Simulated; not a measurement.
Timings for C5H7BS: r²SCAN, CCSD(T) and more

C5H7BS (SMILES BC1=C(S)CC=C1) has 14 atoms, and is taken here as neutral and with spin multiplicity 1. A run at the CCSD(T)/def2-SVP level (137 basis functions) needed 21 s, on 2 threads of an Intel Xeon Platinum 8375C (Ice Lake).

Neighbour distances include: C–S 1.73 Å, C–C 1.36 to 1.51 Å, B–C 1.52 Å, S–H 1.37 Å. Single points, computed with an electronic-structure code. Each run used 2 threads of an Intel Xeon Platinum 8375C (Ice Lake).

Method   Basis                       Energy (hartree)  Correlation energy (hartree)  Wall time  Notes
MP2      def2-TZVPP (326 functions)  −616.74256        −1.07696                      14 s       11 frozen orbitals
CCSD(T)  def2-SVP (137 functions)    −616.26939        −0.97778                      21 s       11 frozen orbitals

No ratio is drawn from the two times, since the runs differ in settings.

Another geometry was used too. Neighbour distances include: C–S 1.73 Å, C–C 1.34 to 1.49 Å, B–C 1.52 Å, S–H 1.33 Å. Single point, computed with an electronic-structure code. Settings: def2-SVP (137 functions); no search from other starts. r²SCAN-D4 took 2.1 s on 2 threads of an Intel Xeon Platinum 8375C (Ice Lake). Result: energy −617.29034 hartree, HOMO–LUMO gap 2.61 eV.

The CCSD(T)/def2-SVP run was launched with:
    dft run input.yaml --threads 2 --pin off --max-ram 5220MiB --events-out events.jsonl --progress --plain --runs-dir runs

Times are wall-clock times, each measured once on a shared host, where other jobs can slow it. The program was a development build of December 2026, and later builds may differ in speed. Unless noted, its times include a search for a lower state from other starts. Results belong to these settings; their convergence is not shown here.
